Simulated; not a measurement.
# The cost of calculations on CH4MgN

CH4MgN (SMILES [CH3][Mg][NH-]) has 7 atoms, and is taken here with a charge of −1 and with spin multiplicity 1. A run at the CCSD(T)/def2-TZVPPD level (177 basis functions) took 50 s, on 2 threads of an Arm Neoverse V1.

Neighbour distances: Mg–N 1.82 Å, Mg–C 2.14 Å, N–H 1.01 Å, C–H 1.10 Å. Single points, run with an electronic-structure code. Settings: def2-TZVPPD (177 functions). Hardware for each run: 2 threads of an Arm Neoverse V1.
- PBE-D4: 1.9 s; energy −295.10958 hartree
- r²SCAN-D4: 3.4 s; energy −295.26724 hartree
- B3LYP-D4: 2.2 s; energy −295.38761 hartree
- PBE0-D4: 2.1 s; energy −295.12513 hartree, HOMO–LUMO gap 2.78 eV
- ωB97M-V: 8.0 s; energy −295.28731 hartree
- CCSD(T) (3 frozen orbitals): 50 s; energy −294.90127 hartree, correlation energy −0.68850 hartree

On like hardware and at like settings, r²SCAN-D4 took about 1.8 times as long as PBE-D4, ωB97M-V about 4.3 times and CCSD(T) about 27 times. The highest filled level lies above zero in at least one run, where the extra charge is then held only by the finite basis.

The CCSD(T) run was launched with `dft run in.yaml --threads 2 --pin off --events-out ev --progress --plain --max-ram 4352MiB`.

Times are wall-clock times, each measured once on a shared host, where other jobs can slow it. The times of the program are those of a development build of December 2026. Unless noted, its times include a search for a lower state from other starts. The results hold for the settings shown, and need not be converged.
